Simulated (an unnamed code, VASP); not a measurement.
# CaCdF4: results and run times by method

The system is a crystal of composition CaCdF4. A relaxation of cell and atoms at the r²SCAN+rVV10 level (6 atoms, 6×6×6 k mesh) needed 1.9 min in the unnamed code, on 2 threads of an AMD EPYC 7R13 (Zen 3).

Starting cell: 6 atoms, space group I-4, edges of 4.973 Å, angles of 107.7°, 107.7° and 113°, 15.73 Å³ per atom. Relaxation of cell and atoms, run with the unnamed code. Settings: plane waves to 500 eV with PAW; a 6×6×6 k mesh; no spin polarisation. r²SCAN+rVV10 took 1.9 min on 2 threads of an AMD EPYC 7R13 (Zen 3). Result: relaxed volume 13.39 Å³/atom, gap 4.09 eV.

The cell is the same as at the start above. Single point with forces and stress, computed with VASP 6.6.1. Settings: plane waves to 600 eV with PAW (Ca_sv, Cd, F); a 6×6×6 k mesh; no spin polarisation; PBEsol. Result: gap 3.65 eV, pressure 0.6 GPa, largest force 0.129 eV/Å.

The r²SCAN+rVV10 run was launched with `dft run input.yaml --threads 2 --pin off --max-ram 29491MiB --backend cpu --events-out ev --progress --plain --runs-dir out`.

Times are wall-clock times, each measured once on a host shared with other jobs, which makes it rough. The times of the unnamed code are those of a development build of December 2026. Gaps are read on the k mesh, which can miss the band edges. Results belong to these settings; their convergence is not shown here.
